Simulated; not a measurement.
# C4H6FN2 at 3 levels of theory: results, times and hardware

C4H6FN2 (SMILES Cc1[nH]c[nH+]c1F) has 13 atoms, and is taken here with a charge of +1 and with spin multiplicity 1. A run at the CCSD(T)/def2-SVP level (128 basis functions) took 26 s, on 2 threads of an Intel Xeon at 2.7 GHz. Every run below took under a minute.

Neighbour distances include: C–F 1.29 Å, C–N 1.33 to 1.38 Å, C–C 1.37 to 1.48 Å, N–H 1.02 Å. Single points, run with an electronic-structure code. Hardware for each run: 2 threads of an Intel Xeon at 2.7 GHz.
- MP2 (def2-TZVPP, 301 functions; 7 frozen orbitals): 11 s; energy −364.50079 hartree, correlation energy −1.27979 hartree
- CCSD(T) (def2-SVP, 128 functions; 7 frozen orbitals): 26 s; energy −363.91195 hartree, correlation energy −1.10987 hartree

No ratio is drawn from the two times, since the runs differ in settings.

Another geometry was used too. Neighbour distances include: C–F 1.31 Å, C–N 1.33 to 1.37 Å, C–C 1.37 to 1.48 Å, N–H 1.01 Å. Single point, run with an electronic-structure code. Settings: def2-SVP (128 functions); no search from other starts. r²SCAN-D4 took 2.1 s on 2 threads of an Intel Xeon at 2.7 GHz. Result: energy −364.68143 hartree.

The CCSD(T)/def2-SVP run was launched with `dft run input.yaml --threads 2 --pin off --max-ram 4350MiB --events-out events.jsonl --progress --plain --runs-dir runs`.

Each time is the wall time of a single run on a shared host, where other jobs can slow it. The times of the program are those of a development build of December 2026. Unless noted, its times include a search for a lower state from other starts. The results hold for the settings shown, and need not be converged.
